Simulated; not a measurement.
# CH3AgOSi at 12 levels of theory: results, times and hardware

CH3AgOSi has 7 atoms, and is taken here as neutral and with spin multiplicity 1. A run at the CCSD(T)/def2-TZVPP level (202 basis functions) finished in 1.8 min, on 4 threads of an Arm Neoverse V2, building on an earlier run. Every run below took under five minutes.

Neighbour distances: Ag–Si 2.43 Å, Ag–C 2.13 Å, C–O 1.13 Å, Si–H 1.50 Å. Single points, computed with an electronic-structure code. Settings: no search from other starts; core potential; started from an earlier run. Each one ran with 4 threads of an Arm Neoverse V2.

| Method | Basis | Energy (hartree) | Correlation energy (hartree) | HOMO–LUMO gap (eV) | Dipole (D) | Wall time | Notes |
| --- | --- | --- | --- | --- | --- | --- | --- |
| PBE-D4 | def2-TZVP (157 functions) | −551.41403 | – | 2.20 | 4.50 | 1.4 s | also forces |
| revPBE-D4 | def2-TZVP (157 functions) | −551.65606 | – | 2.21 | – | 1.2 s |  |
| B97M-V | def2-TZVP (157 functions) | −551.56778 | – | 2.50 | – | 4.6 s |  |
| r²SCAN-D4 | def2-TZVP (157 functions) | −551.63794 | – | 2.51 | – | 2.4 s |  |
| HF | def2-TZVP (157 functions) | −549.57778 | – | 9.02 | – | 0.70 s |  |
| CAM-B3LYP-D4 | def2-TZVP (157 functions) | −551.60264 | – | 6.28 | – | 1.8 s |  |
| LC-ωPBE | def2-TZVP (157 functions) | −551.52012 | – | 8.59 | – | 1.4 s |  |
| PBE0-D4 | def2-TZVP (157 functions) | −551.41569 | – | 3.98 | – | 1.4 s |  |
| PBE-QIDH | def2-TZVP (157 functions) | −551.17898 | – | – | – | 2.6 s | 7 frozen orbitals |
| MP2 | def2-TZVP (157 functions) | −550.57153 | −0.99374 | – | – | 1.1 s | 7 frozen orbitals |
| RPA@PBE | def2-TZVP (157 functions) | −550.97390 | −1.46177 | – | – | 2.8 s | 7 frozen orbitals |
| CCSD(T) | def2-TZVPP (202 functions) | −550.80633 | −1.22729 | – | – | 1.8 min | 7 frozen orbitals |

No ratio to PBE-D4/def2-TZVP is drawn for the higher levels, since the runs differ in settings.

The CCSD(T)/def2-TZVPP run was launched with `dft run in.yaml --threads 4 --pin off --events-out ev --progress --plain --max-ram 3916MiB`.

Each time is the wall time of a single run on a host shared with other jobs, which makes it rough. The times of the program are those of a development build of December 2026. Results belong to these settings; their convergence is not shown here.
